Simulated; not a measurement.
CH5BSe: results and run times by method

CH5BSe (SMILES CB[SeH]) has 8 atoms, and is taken here as neutral and with spin multiplicity 1. A run at the CCSD(T)/def2-TZVP level (140 basis functions) finished in 8.7 s, on 2 threads of an Intel Xeon 6975P-C (Granite Rapids). Every run below took under ten seconds.

Neighbour distances include: B–Se 1.92 Å, B–C 1.56 Å, Se–H 1.47 Å, C–H 1.09 to 1.10 Å. Single points, run with an electronic-structure code. Each one ran with 2 threads of an Intel Xeon 6975P-C (Granite Rapids).

Method   Basis                       Energy (hartree)  Correlation energy (hartree)  HOMO–LUMO gap (eV)  Dipole (D)  Wall time  Notes
PBE0     def2-TZVPD (176 functions)  −2467.18935       –                             6.62                0.53        5.4 s      also forces
CCSD(T)  def2-TZVP (140 functions)   −2465.95389       −0.60018                      –                   –           8.7 s      11 frozen orbitals

No cost ratio is given, since the runs differ in settings.

Another geometry was used too. Neighbour distances include: B–Se 1.90 Å, B–C 1.57 Å, Se–H 1.44 Å, C–H 1.09 Å. Single point, computed with an electronic-structure code. Settings: def2-SVP (85 functions); no search from other starts. r²SCAN-D4 took 1.3 s on 2 threads of an Intel Xeon 6975P-C (Granite Rapids). Result: energy −2467.14588 hartree.

The CCSD(T)/def2-TZVP run was launched with:
    dft run input.yaml --threads 2 --pin off --max-ram 4350MiB --events-out events.jsonl --progress --plain --runs-dir runs

Each time is the wall time of a single run on a shared host, where other jobs can slow it. The times of the program are those of a development build of December 2026. Unless noted, its times include a search for a lower state from other starts. Results belong to these settings; their convergence is not shown here.
